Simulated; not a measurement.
# The cost of calculations on C3H9MnN6

C3H9MnN6 has 19 atoms, and is taken here with a charge of +2 and with spin multiplicity 3, which need not be its ground state. A run at the PBE0-D4/def2-TZVP level (378 basis functions) needed 52 s, on 4 threads of an Intel Xeon 6975P-C (Granite Rapids), building on an earlier run.

Neighbour distances include: Mn–N 1.92 to 2.12 Å, Mn–C 1.90 Å, C–N 1.18 to 1.19 Å, C–C 1.37 Å. Single points, run with an electronic-structure code. Settings: def2-TZVP (378 functions); unrestricted; no search from other starts; started from an earlier run. Each run used 4 threads of an Intel Xeon 6975P-C (Granite Rapids).

| Method | Energy (hartree) | Wall time |
| --- | --- | --- |
| PBE-D4 | −1598.07714 | 18 s |
| PBE0-D4 | −1598.05584 | 52 s |

No cost ratio is given, because of a start from an earlier run. ⟨S²⟩ of the unrestricted determinant reaches 2.46, against 2.00 for a pure spin state.

The PBE0-D4 run was launched with `dft run in.yaml --threads 4 --pin off --events-out ev --progress --plain --max-ram 9574MiB`.

Times are wall-clock times, each measured once on a shared host, where other jobs can slow it. The program was a development build of December 2026, and later builds may differ in speed. The results hold for the settings shown, and need not be converged.
